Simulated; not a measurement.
# Timings for CH9FOSi3: r²SCAN, CCSD(T) and more

CH9FOSi3 (SMILES CO[SiH2][SiH2][SiH2]F) has 15 atoms, and is taken here as neutral and with spin multiplicity 1. A run at the CCSD(T)/def2-SVP level (141 basis functions) took 21 s, on 2 threads of an Intel Xeon Platinum 8488C (Sapphire Rapids). Every run below took under a minute.

Neighbour distances include: Si–Si 2.35 Å, Si–F 1.64 Å, Si–O 1.68 Å, C–O 1.41 Å. Single points, run with an electronic-structure code. Hardware for each run: 2 threads of an Intel Xeon Platinum 8488C (Sapphire Rapids).

| Method | Basis | Energy (hartree) | Correlation energy (hartree) | Wall time | Notes |
| --- | --- | --- | --- | --- | --- |
| MP2 | def2-TZVPP (345 functions) | −1085.45396 | −1.03205 | 12 s | 18 frozen orbitals |
| CCSD(T) | def2-SVP (141 functions) | −1084.74358 | −0.90387 | 21 s | 18 frozen orbitals |

No ratio is drawn from the two times, since the runs differ in settings.

Another geometry was used too. Neighbour distances include: Si–Si 2.30 to 2.31 Å, Si–F 1.62 Å, Si–O 1.63 Å, C–O 1.39 Å. Single point, computed with an electronic-structure code. Settings: def2-SVP (141 functions); no search from other starts. r²SCAN-D4 took 1.8 s on 2 threads of an Intel Xeon Platinum 8488C (Sapphire Rapids). Result: energy −1086.49461 hartree, HOMO–LUMO gap 5.60 eV.

The CCSD(T)/def2-SVP run was launched with `dft run input.yaml --threads 2 --pin off --max-ram 5220MiB --events-out events.jsonl --progress --plain --runs-dir runs`.

Times are wall-clock times, each measured once on a shared host, where other jobs can slow it. The times of the program are those of a development build of December 2026. Unless noted, its times include a search for a lower state from other starts. Results belong to these settings; their convergence is not shown here.
